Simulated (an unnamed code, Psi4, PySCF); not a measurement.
C4H10S: results and run times by method

C4H10S (SMILES CC(C)(C)S) has 15 atoms, and is taken here as neutral and with spin multiplicity 1. A run at the CCSD(T)/def2-TZVPP level (306 basis functions) finished in 5.2 min in the unnamed code, on 4 threads of an Intel Xeon.

Neighbour distances: C–S 1.84 Å, C–C 1.52 Å, S–H 1.34 Å, C–H 1.09 to 1.10 Å. Single points, run with the unnamed code. Each one ran with 4 threads of an Intel Xeon.

Method     Basis                       Energy (hartree)  Correlation energy (hartree)  HOMO–LUMO gap (eV)  Dipole (D)  Wall time  Notes
LDA        def2-TZVPP (306 functions)  −553.82820        –                             4.86                –           2.5 s
BLYP-D4    def2-TZVPP (306 functions)  −556.63462        –                             4.91                –           2.8 s
B97M-V     def2-TZVPP (306 functions)  −556.62204        –                             5.51                –           9.6 s
r²SCAN-D4  def2-TZVPP (306 functions)  −556.59034        –                             5.58                1.71        6.0 s      also forces
BHLYP-D4   def2-TZVPP (306 functions)  −556.62184        –                             9.06                –           4.6 s
HSE06-D4   def2-TZVPP (306 functions)  −556.37058        –                             6.36                –           5.5 s
PBE0-D4    def2-TZVPP (306 functions)  −556.38923        –                             7.14                –           4.3 s
PBE-QIDH   def2-TZVPP (306 functions)  −556.27695        –                             –                   –           11 s       9 frozen orbitals
MP2        def2-QZVPP (598 functions)  −555.87271        −0.95446                      –                   –           52 s       9 frozen orbitals
RPA@PBE    def2-TZVPP (306 functions)  −556.36375        −1.51527                      –                   –           8.0 s      9 frozen orbitals
CCSD(T)    def2-TZVPP (306 functions)  −555.89422        −0.99483                      –                   –           5.2 min    9 frozen orbitals

On like hardware and at like settings, PBE-QIDH/def2-TZVPP took about 4.0 times as long as BLYP-D4/def2-TZVPP, RPA@PBE/def2-TZVPP about 2.9 times and CCSD(T)/def2-TZVPP about 110 times. No ratio to BLYP-D4/def2-TZVPP is drawn for r²SCAN-D4/def2-TZVPP or MP2/def2-QZVPP, since the runs differ in settings.

Another geometry was used too. Neighbour distances: C–S 1.85 Å, C–C 1.52 to 1.53 Å, S–H 1.35 Å, C–H 1.10 Å. NMR calculations, run with PySCF 2.14.0 (with in-house routines). Settings: pcSseg-1 (142 functions); density fitting. Each run used 1 thread of an Arm Neoverse V2.

Method  Mean C shielding (ppm)  Mean H shielding (ppm)  HOMO–LUMO gap (eV)
PBE     140.1                   29.74                   5.04
PBE0    146.2                   29.85                   7.23

Neighbour distances: C–S 1.84 Å, C–C 1.52 Å, S–H 1.34 Å, C–H 1.09 to 1.10 Å. Single points, run with Psi4 1.11.

Method        Basis                     Energy (hartree)  Correlation energy (hartree)  HOMO–LUMO gap (eV)  Dipole (D)  Notes
BP86          def2-SVP (124 functions)  −556.43406        –                             5.25                1.53        density fitting
TPSSh-D3(BJ)  def2-SVP (124 functions)  −556.45653        –                             6.43                1.63        density fitting
B2PLYP        6-31G* (94 functions)     −556.25538        –                             –                   –           9 frozen orbitals; density fitting for correlation
MP3           6-31G* (94 functions)     −555.50604        −0.70292                      –                   –           9 frozen orbitals

No ratio to BP86/def2-SVP is drawn for TPSSh-D3(BJ)/def2-SVP, B2PLYP/6-31G* or MP3/6-31G*, since the runs differ in hardware or settings.

The CCSD(T)/def2-TZVPP run was launched with:
    dft run in.yaml --threads 4 --pin off --events-out ev --progress --plain --max-ram 10444MiB

Each time is the wall time of a single run on a shared host, where other jobs can slow it. The times of the unnamed code are those of a development build of December 2026. Unless noted, its times include a search for a lower state from other starts. The results hold for the settings shown, and need not be converged.
